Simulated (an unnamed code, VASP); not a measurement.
# The cost of calculations on YTl2

The system is a crystal of composition YTl2. A relaxation of cell and atoms at the r²SCAN level (3 atoms, 12×12×12 k mesh) needed 2.7 min in the unnamed code, on 1 thread of an Arm Neoverse V1.

Starting cell: 3 atoms, space group P6/mmm, edges of 5.010, 5.010 and 3.735 Å, angles of 90°, 90° and 120°, 27.06 Å³ per atom. Relaxation of cell and atoms, computed with the unnamed code. Settings: plane waves to 500 eV with PAW; a 12×12×12 k mesh; no spin polarisation. r²SCAN took 2.7 min on 1 thread of an Arm Neoverse V1. Result: relaxed volume 27.06 Å³/atom, no gap.

Another cell: 3 atoms, space group P6/mmm, edges of 5.265, 5.265 and 3.527 Å, angles of 90°, 90° and 120°, 28.22 Å³ per atom. Single point with forces, stress and fields on a grid, computed with VASP 6.6.1. Settings: plane waves to 500 eV with PAW (Tl_d, Y_sv); a 6×6×4 k mesh; no spin polarisation; PBE. Result: no gap, pressure 0.0 GPa.

A busy host probably lengthened the run of PBE.

The r²SCAN run was launched with `dft run input.yaml --threads 1 --pin off --max-ram 2560MiB --backend cpu --events-out ev --progress --plain --runs-dir out`.

Times are wall-clock times, each measured once on a shared host, where other jobs can slow it. The unnamed code was a development build of December 2026, and later builds may differ in speed. Results belong to these settings; their convergence is not shown here.
